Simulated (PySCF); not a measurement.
TaH4: results and run times by method

TaH4 has 5 atoms, and is taken here with a charge of +1 and with spin multiplicity 1. A run at the B3LYP level (52 basis functions) took 1.1 s in PySCF, on 2 threads of an Arm Neoverse V1, building on an earlier run. Every run below took under ten seconds.

Neighbour distances: Ta–H 1.71 Å. Single points with forces, run with PySCF 2.14.0. Settings: Ta def2-SVP with ECP60, H def2-SVP (52 functions); density fitting; started from an earlier run. Each run used 2 threads of an Arm Neoverse V1.

Method     Energy (hartree)  HOMO–LUMO gap (eV)  Wall time
M06-L      −59.00490         3.94                1.7 s
TPSS       −58.98876         3.33                1.8 s
B3LYP      −58.99516         4.88                1.1 s
CAM-B3LYP  −58.90405         7.93                1.4 s

No ratio to M06-L is drawn for B3LYP or CAM-B3LYP, because of a start from an earlier run.

The B3LYP run was launched with:
    OMP_NUM_THREADS=2 python run.py

Each time is the wall time of a single run on a shared host, where other jobs can slow it. The results hold for the settings shown, and need not be converged.
